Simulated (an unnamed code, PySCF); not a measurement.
What PBE-QIDH cost for C2H7OSi

C2H7OSi (SMILES [CH2-][SiH](C)O) has 11 atoms, and is taken here with a charge of −1 and with spin multiplicity 1. A run at the PBE-QIDH/cc-pVDZ level (95 basis functions) needed 17 s in the unnamed code, on 4 threads of an Arm Neoverse V1.

Neighbour distances include: Si–O 1.74 Å, Si–C 1.77 to 1.91 Å, Si–H 1.52 Å, O–H 0.97 Å. Single point, run with PySCF 2.14.0 (with in-house routines). Settings: ma-def2-TZVP (188 functions); density fitting; continuum solvent, toluene; ωB97X-D3(BJ). Result: energy −445.39843 hartree, HOMO–LUMO gap 7.15 eV.

Another geometry was used too. Neighbour distances include: Si–O 1.65 Å, Si–C 1.84 to 1.86 Å, Si–H 1.49 Å, O–H 0.96 Å. Single point with forces, computed with the unnamed code. Settings: cc-pVDZ (95 functions); unrestricted. PBE-QIDH (8 frozen orbitals) took 17 s on 4 threads of an Arm Neoverse V1. Result: energy −444.67924 hartree.

The PBE-QIDH/cc-pVDZ run was launched with:
    dft run in.yaml --threads 4 --pin off --events-out ev --progress --plain --max-ram 10444MiB

Times are wall-clock times, each measured once on a host shared with other jobs, which makes it rough. The unnamed code was a development build of December 2026, and later builds may differ in speed. Unless noted, its times include a search for a lower state from other starts. Results belong to these settings; their convergence is not shown here.
